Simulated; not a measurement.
# How long does r²SCAN take for Al2SiH4ClF?

Al2SiH4ClF has 9 atoms, and is taken here as neutral and with spin multiplicity 1. A run at the r²SCAN-D4/def2-SVP level (106 basis functions) finished in 2.8 s, on 1 thread of an Intel Xeon 6975P-C (Granite Rapids).

Neighbour distances include: Al–Cl 2.03 Å, Al–Si 2.48 to 2.49 Å, Al–F 1.65 Å, Si–H 1.50 Å. Single points, computed with an electronic-structure code. Each run used 1 thread of an Intel Xeon 6975P-C (Granite Rapids).

| Method | Basis | Energy (hartree) | HOMO–LUMO gap (eV) | Wall time | Notes |
| --- | --- | --- | --- | --- | --- |
| r²SCAN-D4 | def2-SVP (106 functions) | −1336.24680 | 1.03 | 2.8 s | no search from other starts |
| HF | STO-3G (45 functions) | −1318.61547 | – | 0.26 s |  |

No cost ratio is given, since the runs differ in settings.

The r²SCAN-D4/def2-SVP run was launched with `dft run input.yaml --threads 1 --pin off --max-ram 2610MiB --events-out events.jsonl --progress --plain --runs-dir runs`.

Each time is the wall time of a single run on a host shared with other jobs, which makes it rough. The times of the program are those of a development build of December 2026. Unless noted, its times include a search for a lower state from other starts. Results belong to these settings; their convergence is not shown here.
